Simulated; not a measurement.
# Al2B3: results and run times by method

Al2B3 has 5 atoms, and is taken here as neutral and with spin multiplicity 4, which need not be its ground state. A run at the CCSD(T)/def2-TZVPP level (177 basis functions) needed 46 s, on 4 threads of an Arm Neoverse V1, building on an earlier run. Every run below took under a minute.

Neighbour distances: Al–Al 2.62 Å, Al–B 2.08 to 2.34 Å, B–B 1.55 to 1.72 Å. Single points, run with an electronic-structure code. Settings: unrestricted; no search from other starts. Hardware for each run: 4 threads of an Arm Neoverse V1.

| Method | Basis | Energy (hartree) | Correlation energy (hartree) | Wall time | Notes |
| --- | --- | --- | --- | --- | --- |
| PBE-D4 | def2-TZVP (167 functions) | −558.84278 | – | 2.6 s | started from an earlier run |
| r²SCAN-D4 | def2-TZVP (167 functions) | −559.12071 | – | 6.0 s | started from an earlier run |
| HF | STO-3G (33 functions) | −550.76614 | – | 0.20 s |  |
| LC-ωPBE | def2-TZVP (167 functions) | −558.92826 | – | 7.0 s | started from an earlier run |
| PBE0-D4 | def2-TZVP (167 functions) | −558.88830 | – | 3.5 s | started from an earlier run |
| r²SCANh-D4 | def2-TZVP (167 functions) | −559.11214 | – | 7.0 s | started from an earlier run |
| MP2 | def2-TZVP (167 functions) | −558.05429 | −0.36639 | 2.2 s | 13 frozen orbitals; started from an earlier run |
| CCSD(T) | def2-TZVPP (177 functions) | −558.12114 | −0.43311 | 46 s | 13 frozen orbitals; started from an earlier run |

No ratio to PBE-D4/def2-TZVP is drawn for the higher levels, because of different settings or a start from an earlier run. ⟨S²⟩ of the unrestricted determinant reaches 3.97, against 3.75 for a pure spin state. The T1 diagnostic reaches 0.062, so coupled cluster is less dependable here than usual.

The CCSD(T)/def2-TZVPP run was launched with `dft run in.yaml --threads 4 --pin off --events-out ev --progress --plain --max-ram 4787MiB`.

Each time is the wall time of a single run on a shared host, where other jobs can slow it. The times of the program are those of a development build of December 2026. Results belong to these settings; their convergence is not shown here.
